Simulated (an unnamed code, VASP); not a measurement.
# How long does r²SCAN take for LiGdN2?

The system is a crystal of composition LiGdN2. A relaxation of cell and atoms at the r²SCAN level (8 atoms, 5×5×5 k mesh) took 43 min in the unnamed code, on 2 threads of an Arm Neoverse N1, building on an earlier run.

Starting cell: 8 atoms, space group I4_1/amd, edges of 4.503, 4.503 and 5.997 Å, angles of 67.9°, 67.9° and 90°, 12.88 Å³ per atom. Relaxation of cell and atoms, run with the unnamed code. Further output: DOS, Bader charges, populations and fields on a grid. Settings: plane waves to 500 eV with PAW; a 5×5×5 k mesh; spin-polarised; symmetry off; started from an earlier run. r²SCAN took 43 min on 2 threads of an Arm Neoverse N1. Result: relaxed volume 14.12 Å³/atom, no gap, net moment 10.00 μB.

Another cell: 8 atoms, space group I4_1/amd, edges of 4.563, 4.563 and 6.584 Å, angles of 69.7°, 69.7° and 90°, 14.94 Å³ per atom. Single point with forces, stress and populations, run with VASP 6.6.1. Settings: plane waves to 520 eV with PAW (Gd, Li_sv, N); a 5×5×5 k mesh; spin-polarised; PBE with 1 MPI rank on an Intel Xeon 6975P-C (Granite Rapids). Result: no gap, largest force 0.199 eV/Å.

The r²SCAN run was launched with `dft run input.yaml --threads 2 --pin off --max-ram 4096MiB --backend cpu --events-out ev --progress --plain --runs-dir out`.

Each time is the wall time of a single run on a host shared with other jobs, which makes it rough. The unnamed code was a development build of December 2026, and later builds may differ in speed. Results belong to these settings; their convergence is not shown here.
